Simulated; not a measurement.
# Timings for CuGa11HO18: PBE, HSE06 and more

The system is a supercell of composition CuGa11HO18 with a charge of +1 per cell. A run at the HSE06 level (31 atoms, 1×1×1 shifted k mesh) took 59 s, on one NVIDIA H100 GPU and 2 threads of an AMD EPYC 7R13 (Zen 3), building on an earlier run.

Cell: 31 atoms, edges of 9.250, 5.877 and 6.416 Å, angles of 103.3°, 103.9° and 90°, 10.61 Å³ per atom. Single points with forces, computed with an electronic-structure code. Settings: a 1×1×1 shifted k mesh; spin-polarised; total moment held. Each one ran with one NVIDIA H100 GPU and 2 threads of an AMD EPYC 7R13 (Zen 3).

| Method | Basis | Gap (eV) | Largest force (eV/Å) | Net moment (μB) | Wall time | Notes |
| --- | --- | --- | --- | --- | --- | --- |
| LDA | PAW (an earlier set), 420 eV | 0.53 | 0.290 | 2.00 | 16 s |  |
| PBE | PAW (an earlier set), 550 eV | 0.72 | 0.015 | 2.00 | 5.8 s |  |
| r²SCAN | PAW (an earlier set), 500 eV | 1.21 | 0.249 | 2.00 | 28 s |  |
| HSE06 | PAW (an earlier set), 420 eV | 2.57 | 0.420 | 2.00 | 59 s | started from an earlier run; also populations, field gradients and analysis of states |

No ratio to PBE is drawn for r²SCAN or HSE06, since the runs differ in settings. The gap is 2.04 eV wider with HSE06 than with LDA. At one k point in this cell, the results of HSE06 may be off.

Times are wall-clock times, each measured once on a shared host, where other jobs can slow it. Other jobs may have used the GPU too. The program was a development build of December 2026, and later builds may differ in speed. With spin, its times can include a search for a lower state. Gaps lie between the cell's highest filled and lowest empty level on the k mesh. The 1×1×1 mesh is coarse, and a denser one would cost more. The results hold for the settings shown, and need not be converged.
